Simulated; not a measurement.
# Cu6Si: results and run times by method

Cu6Si has 7 atoms, and is taken here with a charge of +1 and with spin multiplicity 2. A run at the MP2/def2-SVP level (204 basis functions) finished in 88 s, on 4 threads of an Intel Xeon at 2.5 GHz, building on an earlier run. Every run below took under five minutes.

Neighbour distances: Cu–Cu 2.37 to 2.75 Å, Cu–Si 2.32 to 2.34 Å. Single points, computed with an electronic-structure code. Settings: unrestricted; no search from other starts. Hardware for each run: 4 threads of an Intel Xeon at 2.5 GHz.
- PBE-D4 (def2-SVP, 204 functions; started from an earlier run): 21 s; energy −10129.45604 hartree
- r²SCAN-D4 (def2-TZVP, 307 functions; started from an earlier run): 2.0 min; energy −10132.50015 hartree
- HF (STO-3G, 117 functions): 2.3 min; energy −10008.68987 hartree
- PBE0-D4 (def2-SVP, 204 functions; started from an earlier run): 47 s; energy −10129.45677 hartree
- MP2 (def2-SVP, 204 functions; 59 frozen orbitals; started from an earlier run): 88 s; energy −10122.92775 hartree, correlation energy −2.05996 hartree

No ratio to PBE-D4/def2-SVP is drawn for r²SCAN-D4/def2-TZVP, PBE0-D4/def2-SVP or MP2/def2-SVP, because of different settings or a start from an earlier run. ⟨S²⟩ of the unrestricted determinant reaches 8.32, against 0.75 for a pure spin state.

The MP2/def2-SVP run was launched with `dft run in.yaml --threads 4 --pin off --events-out ev --progress --plain --max-ram 6963MiB`.

Times are wall-clock times, each measured once on a shared host, where other jobs can slow it. The program was a development build of December 2026, and later builds may differ in speed. The results hold for the settings shown, and need not be converged.
